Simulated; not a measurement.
# Timings for CH3LiOSe: PBE, CCSD(T) and more

CH3LiOSe has 7 atoms, and is taken here as neutral and with spin multiplicity 1. A run at the CCSD(T)/def2-TZVPP level (171 basis functions) finished in 72 s, on 2 threads of an Arm Neoverse V2.

Neighbour distances include: C–Se 1.75 Å, Li–Se 2.47 Å, Li–O 1.63 Å, O–H 0.95 Å. Single points, computed with an electronic-structure code. Settings: def2-TZVPP (171 functions). Hardware for each run: 2 threads of an Arm Neoverse V2.
- PBE-D4: 2.1 s; energy −2523.75780 hartree
- r²SCAN-D4: 4.6 s; energy −2524.18805 hartree
- B3LYP-D4: 2.9 s; energy −2524.32031 hartree
- PBE0-D4: 2.8 s; energy −2523.83052 hartree, HOMO–LUMO gap 4.79 eV
- ωB97M-V: 11 s; energy −2524.07204 hartree
- CCSD(T) (11 frozen orbitals): 72 s; energy −2522.59623 hartree, correlation energy −0.79582 hartree

With matching settings and hardware, r²SCAN-D4 took about 2.1 times as long as PBE-D4, ωB97M-V about 4.9 times and CCSD(T) about 34 times.

The CCSD(T) run was launched with `dft run in.yaml --threads 2 --pin off --events-out ev --progress --plain --max-ram 4352MiB`.

Times are wall-clock times, each measured once on a shared host, where other jobs can slow it. The times of the program are those of a development build of December 2026. Unless noted, its times include a search for a lower state from other starts. The results hold for the settings shown, and need not be converged.
